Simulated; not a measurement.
# CH4OSn: results and run times by method

CH4OSn has 7 atoms, and is taken here as neutral and with spin multiplicity 1. A run at the CCSD(T)/def2-TZVPP level (168 basis functions) took 9.0 s, on 4 threads of an Intel Xeon 6975P-C (Granite Rapids).

Neighbour distances: Sn–O 1.97 Å, C–O 1.40 Å, Sn–H 1.79 Å, C–H 1.10 Å. The geometry need not be a minimum. Single points, run with an electronic-structure code. Settings: core potential. Hardware for each run: 4 threads of an Intel Xeon 6975P-C (Granite Rapids).

| Method | Basis | Energy (hartree) | Correlation energy (hartree) | HOMO–LUMO gap (eV) | Wall time | Notes |
| --- | --- | --- | --- | --- | --- | --- |
| BLYP-D4 | def2-TZVPP (168 functions) | −330.00780 | – | – | 0.60 s |  |
| PBE-D4 | def2-TZVPP (168 functions) | −329.94307 | – | – | 0.60 s |  |
| B97M-V | def2-TZVPP (168 functions) | −330.05431 | – | – | 2.0 s |  |
| r²SCAN-D4 | def2-TZVPP (168 functions) | −330.09307 | – | – | 1.0 s |  |
| B3LYP-D4 | def2-TZVPP (168 functions) | −330.16590 | – | – | 0.70 s |  |
| PBE0-D4 | def2-TZVPP (168 functions) | −329.95184 | – | 4.37 | 0.75 s |  |
| ωB97M-V | def2-TZVPP (168 functions) | −329.97711 | – | – | 1.9 s |  |
| PBE-QIDH | def2-TZVPP (168 functions) | −329.73177 | – | – | 1.4 s | 6 frozen orbitals |
| MP2 | def2-QZVPP (316 functions) | −329.42675 | −0.97155 | – | 4.4 s | 6 frozen orbitals |
| RPA@PBE | def2-TZVPP (168 functions) | −329.51714 | −1.11775 | – | 2.2 s | 6 frozen orbitals |
| CCSD(T) | def2-TZVPP (168 functions) | −329.21415 | −0.76674 | – | 9.0 s | 6 frozen orbitals |

With matching settings and hardware, PBE-QIDH/def2-TZVPP took about 0.71 times as long as B97M-V/def2-TZVPP, RPA@PBE/def2-TZVPP about 1.1 times and CCSD(T)/def2-TZVPP about 4.4 times. A ratio under one can come from fewer iterations or a quieter host. No ratio to B97M-V/def2-TZVPP is drawn for B3LYP-D4/def2-TZVPP, PBE0-D4/def2-TZVPP or MP2/def2-QZVPP, because of different settings or a very short run.

The CCSD(T)/def2-TZVPP run was launched with `dft run in.yaml --threads 4 --pin off --events-out ev --progress --plain --max-ram 9574MiB`.

Each time is the wall time of a single run on a shared host, where other jobs can slow it. The times of the program are those of a development build of December 2026. Unless noted, its times include a search for a lower state from other starts. Results belong to these settings; their convergence is not shown here.
